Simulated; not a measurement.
# Ta3O5 at 8 levels of theory: results, times and hardware

Ta3O5 has 8 atoms, and is taken here as neutral and with spin multiplicity 2. A run at the RPA@PBE/def2-TZVP level (275 basis functions) took 26 s, on 4 threads of an Arm Neoverse V2, building on an earlier run. Every run below took under a minute.

Neighbour distances: Ta–Ta 2.53 to 2.93 Å, Ta–O 1.75 to 2.01 Å. Single points, computed with an electronic-structure code. Settings: unrestricted; no search from other starts; core potential. Each run used 4 threads of an Arm Neoverse V2.

| Method | Basis | Energy (hartree) | Correlation energy (hartree) | Dipole (D) | Wall time | Notes |
| --- | --- | --- | --- | --- | --- | --- |
| PBE-D4 | def2-TZVP (275 functions) | −547.45046 | – | 2.80 | 11 s | started from an earlier run; also forces |
| B97M-V | def2-TZVP (275 functions) | −547.58492 | – | – | 39 s | started from an earlier run |
| r²SCAN-D4 | def2-TZVP (275 functions) | −547.62280 | – | – | 53 s | started from an earlier run |
| HF | def2-mTZVPP (228 functions) | −543.81959 | – | 2.85 | 13 s | also forces |
| PBE0-D4 | def2-TZVP (275 functions) | −547.24988 | – | – | 29 s | started from an earlier run |
| PBE-QIDH | def2-TZVP (275 functions) | −546.85985 | – | – | 30 s | 5 frozen orbitals; started from an earlier run |
| MP2 | def2-TZVP (275 functions) | −546.15917 | −2.23366 | – | 17 s | 5 frozen orbitals; started from an earlier run |
| RPA@PBE | def2-TZVP (275 functions) | −546.93354 | −3.22939 | – | 26 s | 5 frozen orbitals; started from an earlier run |

No ratio to PBE-D4/def2-TZVP is drawn for the higher levels, since the runs differ in settings. ⟨S²⟩ of the unrestricted determinant reaches 1.72, against 0.75 for a pure spin state.

The RPA@PBE/def2-TZVP run was launched with `dft run in.yaml --threads 4 --pin off --events-out ev --progress --plain --max-ram 4787MiB`.

Times are wall-clock times, each measured once on a host shared with other jobs, which makes it rough. The times of the program are those of a development build of December 2026. Results belong to these settings; their convergence is not shown here.
